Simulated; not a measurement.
# CuSnSiH at 2 levels of theory: results, times and hardware

CuSnSiH (SMILES [Si]=[SnH][Cu]) has 4 atoms, and is taken here as neutral and with spin multiplicity 1. A run at the r²SCAN-D4/def2-SVP level (80 basis functions) finished in 3.6 s, on 1 thread of an Arm Neoverse V1.

Neighbour distances: Cu–Sn 2.56 Å, Sn–Si 2.46 Å, Sn–H 1.96 Å. Single points, run with an electronic-structure code. Each run used 1 thread of an Arm Neoverse V1.

| Method | Basis | Energy (hartree) | Wall time | Notes |
| --- | --- | --- | --- | --- |
| r²SCAN-D4 | def2-SVP (80 functions) | −2144.52867 | 3.6 s | no search from other starts; core potential |
| HF | STO-3G (55 functions) | −7869.64123 | 12 s |  |

No ratio is drawn from the two times, since the runs differ in settings.

The r²SCAN-D4/def2-SVP run was launched with `dft run input.yaml --threads 1 --pin off --max-ram 2610MiB --events-out events.jsonl --progress --plain --runs-dir runs`.

Times are wall-clock times, each measured once on a shared host, where other jobs can slow it. The times of the program are those of a development build of December 2026. Unless noted, its times include a search for a lower state from other starts. Results belong to these settings; their convergence is not shown here.
